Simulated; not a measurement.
# CH2BSi at 6 levels of theory: results, times and hardware

CH2BSi has 5 atoms, and is taken here as neutral and with spin multiplicity 2. A run at the CCSD(T)/def2-TZVPP level (132 basis functions) finished in 13 s, on 2 threads of an Intel Xeon 6975P-C (Granite Rapids). Every run below took under a minute.

Neighbour distances: Si–C 2.02 Å, B–Si 1.88 Å, B–C 1.46 Å, C–H 1.09 to 1.13 Å. Single points, run with an electronic-structure code. Settings: def2-TZVPP (132 functions); unrestricted. Each run used 2 threads of an Intel Xeon 6975P-C (Granite Rapids).
- PBE-D4: 1.2 s; energy −353.27320 hartree
- r²SCAN-D4: 2.7 s; energy −353.44125 hartree
- B3LYP-D4: 1.4 s; energy −353.53609 hartree
- PBE0-D4: 1.6 s; energy −353.30407 hartree
- ωB97M-V: 3.7 s; energy −353.45650 hartree
- CCSD(T) (7 frozen orbitals): 13 s; energy −352.89846 hartree, correlation energy −0.39174 hartree

No ratio to PBE-D4 is drawn for the higher levels, because of different settings or searches for a lower state.

The CCSD(T) run was launched with `dft run in.yaml --threads 2 --pin off --events-out ev --progress --plain --max-ram 4352MiB`.

Times are wall-clock times, each measured once on a host shared with other jobs, which makes it rough. The program was a development build of December 2026, and later builds may differ in speed. Unless noted, its times include a search for a lower state from other starts. The results hold for the settings shown, and need not be converged.
